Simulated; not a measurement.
# CoCd3 at 2 levels of theory: results, times and hardware

The system is a crystal of composition CoCd3. A relaxation of cell and atoms at the r²SCAN level (4 atoms, 6×6×6 k mesh) took 2.8 min, on 1 thread of an Intel Xeon Platinum 8488C (Sapphire Rapids). Every run below took under ten minutes.

Starting cell: 4 atoms, space group P4/mmm, edges of 4.207, 4.207 and 2.966 Å, angles of 90°, 13.12 Å³ per atom. Relaxation of cell and atoms, run with an electronic-structure code. Further output: populations. Settings: plane waves to 500 eV with PAW; a 6×6×6 k mesh; spin-polarised. r²SCAN took 2.8 min on 1 thread of an Intel Xeon Platinum 8488C (Sapphire Rapids). Result: relaxed volume 18.32 Å³/atom, no gap, net moment 1.74 μB.

Starting cell: 4 atoms, edges of 4.069, 4.069 and 4.098 Å, angles of 90°, 16.96 Å³ per atom. Relaxation of cell and atoms, run with an electronic-structure code. Further output: populations and fields on a grid. Settings: plane waves to 420 eV with PAW; a 10×10×10 k mesh; spin-polarised. PBEsol took 5.2 min on 1 thread of an Arm Neoverse V1. Result: relaxed volume 17.00 Å³/atom, no gap, net moment 1.04 μB.

The r²SCAN run was launched with `dft run input.yaml --threads 1 --pin off --max-ram 2560MiB --backend cpu --events-out ev --progress --plain --runs-dir out`.

Each time is the wall time of a single run on a host shared with other jobs, which makes it rough. The program was a development build of December 2026, and later builds may differ in speed. With spin, its times can include a search for a lower state. Some runs may not have reached the lowest state. Results belong to these settings; their convergence is not shown here.
